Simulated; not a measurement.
# What r²SCAN and CCSD(T) cost for GeSiH5TeF

GeSiH5TeF (SMILES F[SiH2][GeH2][TeH]) has 9 atoms, and is taken here as neutral and with spin multiplicity 1. A run at the CCSD(T)/def2-SVP level (115 basis functions) needed 9.6 s, on 2 threads of an Intel Xeon 6975P-C (Granite Rapids). Every run below took under ten seconds.

Neighbour distances include: Ge–Te 2.57 Å, Ge–Si 2.38 Å, Si–F 1.63 Å, Te–H 1.67 Å. Single points, computed with an electronic-structure code. Settings: core potential. Hardware for each run: 2 threads of an Intel Xeon 6975P-C (Granite Rapids).
- PBE0 (def2-TZVPD, 241 functions; also forces): 6.9 s; energy −2737.03369 hartree, HOMO–LUMO gap 5.10 eV, dipole 1.67 D
- MP2 (def2-TZVPP, 241 functions; 19 frozen orbitals): 5.1 s; energy −2734.89114 hartree, correlation energy −1.09950 hartree
- CCSD(T) (def2-SVP, 115 functions; 19 frozen orbitals): 9.6 s; energy −2733.96956 hartree, correlation energy −0.69178 hartree

No ratio to PBE0/def2-TZVPD is drawn for MP2/def2-TZVPP or CCSD(T)/def2-SVP, since the runs differ in settings.

Another geometry was used too. Neighbour distances include: Ge–Te 2.52 Å, Ge–Si 2.33 Å, Si–F 1.61 Å, Te–H 1.64 Å. Single point, run with an electronic-structure code. Settings: def2-SVP (115 functions); no search from other starts; core potential. r²SCAN-D4 took 1.2 s on 2 threads of an Intel Xeon 6975P-C (Granite Rapids). Result: energy −2737.02231 hartree, HOMO–LUMO gap 4.10 eV.

The CCSD(T)/def2-SVP run was launched with `dft run input.yaml --threads 2 --pin off --max-ram 4350MiB --events-out events.jsonl --progress --plain --runs-dir runs`.

Times are wall-clock times, each measured once on a shared host, where other jobs can slow it. The program was a development build of December 2026, and later builds may differ in speed. Unless noted, its times include a search for a lower state from other starts. The results hold for the settings shown, and need not be converged.
